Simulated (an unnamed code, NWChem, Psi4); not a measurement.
How long does CCSD(T) take for C4H6?

C4H6 (SMILES CC#CC) has 10 atoms, and is taken here as neutral and with spin multiplicity 3, which need not be its ground state. A run at the CCSD(T)/cc-pVDZ level (86 basis functions) took 2.7 min in the unnamed code, on 1 thread of an Arm Neoverse V1.

Neighbour distances: C–C 1.20 to 1.45 Å, C–H 1.09 Å. Single points, run with Psi4 1.11. Settings: cc-pVDZ (86 functions); unrestricted.

Method      Energy (hartree)  Correlation energy (hartree)  Dipole (D)  Notes
PBE         −155.54871        –                             0.21        also forces
r²SCAN      −155.67439        –                             0.22
HF          −154.70052        –                             0.31        also forces
HSE06       −155.58934        –                             0.19        also forces
PBE0        −155.57580        –                             0.18        also forces
ωB97M-V     −155.65148        –                             0.40
DSD-PBEP86  −155.37273        –                             –           4 frozen orbitals; density fitting for correlation
MP2         −155.18849        −0.48797                      –           4 frozen orbitals
MP3         −155.23623        −0.53571                      –           4 frozen orbitals
CCSD        −155.24517        −0.54465                      –           4 frozen orbitals

MP2 gives 90 % of the correlation energy of CCSD.

The geometry is the same as above. Single points, run with the unnamed code. Settings: cc-pVDZ (86 functions); unrestricted. Each one ran with 1 thread of an Arm Neoverse V1.

Method    Energy (hartree)  Correlation energy (hartree)  Wall time  Notes
revPBE    −155.72705        –                             3.6 min
HF        −154.73005        –                             33 s
B3LYP     −155.77056        –                             2.5 min
MP2       −155.21666        −0.48661                      62 s       4 frozen orbitals
RPA@PBE0  −155.47137        −0.76072                      2.4 min    4 frozen orbitals
CCSD(T)   −155.29545        −0.56541                      2.7 min    4 frozen orbitals

No ratio to revPBE is drawn for the higher levels, because of different settings or searches for a lower state. MP2 gives 86 % of the correlation energy of CCSD(T).

The geometry is the same as above. Single points, run with NWChem 7.3.0. Settings: cc-pVDZ (86 functions); unrestricted.

Method  Energy (hartree)  Notes
PBE     −155.54871
r²SCAN  −155.67438
B3LYP   −155.77056
B2PLYP  −155.57544        4 frozen orbitals

No ratio to PBE is drawn for r²SCAN, B3LYP or B2PLYP, because of different hardware or possibly different loads on the hosts.

The CCSD(T) run was launched with:
    dft run input.yaml --threads 1 --pin off --max-ram 3480MiB --events-out events.jsonl --progress --plain --runs-dir runs

Times are wall-clock times, each measured once on a shared host, where other jobs can slow it. The unnamed code was a development build of December 2026, and later builds may differ in speed. Unless noted, its times include a search for a lower state from other starts. Results belong to these settings; their convergence is not shown here.
